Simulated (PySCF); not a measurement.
How long does B3LYP take for C7H9N?

C7H9N (SMILES CC(C)(C)C#CC#N) has 17 atoms, and is taken here as neutral and with spin multiplicity 1. An NMR calculation at the B3LYP/pcSseg-1 level (181 basis functions) took 17 s in PySCF, on 1 thread of an Intel Xeon Platinum 8488C (Sapphire Rapids).

Neighbour distances: C–N 1.15 Å, C–C 1.21 to 1.53 Å, C–H 1.09 Å. NMR calculations, computed with PySCF 2.14.0 (with in-house routines). Settings: pcSseg-1 (181 functions); density fitting. Each one ran with 1 thread of an Intel Xeon Platinum 8488C (Sapphire Rapids).

Method  Mean C shielding (ppm)  Mean H shielding (ppm)  HOMO–LUMO gap (eV)  Wall time  Notes
B3LYP   125.4                   30.47                   6.82                17 s
PBE0    130.3                   30.36                   7.26                44 s       also field gradients and fields on a grid

No cost ratio is given, since the runs differ in settings.

Each time is the wall time of a single run on a shared host, where other jobs can slow it. Results belong to these settings; their convergence is not shown here.
